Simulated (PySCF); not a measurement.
# C2NdO4 at 2 levels of theory: results, times and hardware

C2NdO4 has 7 atoms, and is taken here with a charge of +2 and with spin multiplicity 1. A run at the M06-L level (114 basis functions) finished in 12 s in PySCF, on 2 threads of an Arm Neoverse V1, building on an earlier run. Every run below took under a minute.

Neighbour distances: Nd–O 1.94 Å, Nd–C 3.01 Å, C–O 1.15 to 1.47 Å, C–C 1.57 Å. Single points with forces, run with PySCF 2.14.0. Settings: Nd lcecp-2-SVP with ECP48, O def2-SVP, C def2-SVP (114 functions); density fitting; 2 f electrons in the core, outside the multiplicity; started from an earlier run. Each run used 2 threads of an Arm Neoverse V1.

| Method | Energy (hartree) | HOMO–LUMO gap (eV) | Wall time |
| --- | --- | --- | --- |
| M06-L | −416.08377 | 2.93 | 12 s |
| TPSS | −416.19177 | 2.51 | 13 s |

No ratio is drawn from the two times, because of a start from an earlier run.

The M06-L run was launched with `OMP_NUM_THREADS=2 python run.py`.

Each time is the wall time of a single run on a host shared with other jobs, which makes it rough. The results hold for the settings shown, and need not be converged.
